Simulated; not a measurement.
C2H2FNaZn at 2 levels of theory: results, times and hardware

C2H2FNaZn has 7 atoms, and is taken here as neutral and with spin multiplicity 1. A run at the r²SCAN-D4/def2-SVP level (98 basis functions) took 2.3 s, on 2 threads of an Arm Neoverse V1. Every run below took under ten seconds.

Neighbour distances include: Na–Zn 2.56 Å, Na–F 1.83 Å, Na–C 2.58 to 2.70 Å, C–C 1.19 Å. Single points, computed with an electronic-structure code. Each run used 2 threads of an Arm Neoverse V1.

Method     Basis                    Energy (hartree)  Wall time  Notes
r²SCAN-D4  def2-SVP (98 functions)  −2118.31141       2.3 s      no search from other starts
HF         STO-3G (44 functions)    −2090.99015       1.2 s

No cost ratio is given, since the runs differ in settings.

The r²SCAN-D4/def2-SVP run was launched with:
    dft run input.yaml --threads 2 --pin off --max-ram 4350MiB --events-out events.jsonl --progress --plain --runs-dir runs

Times are wall-clock times, each measured once on a host shared with other jobs, which makes it rough. The times of the program are those of a development build of December 2026. Unless noted, its times include a search for a lower state from other starts. The results hold for the settings shown, and need not be converged.
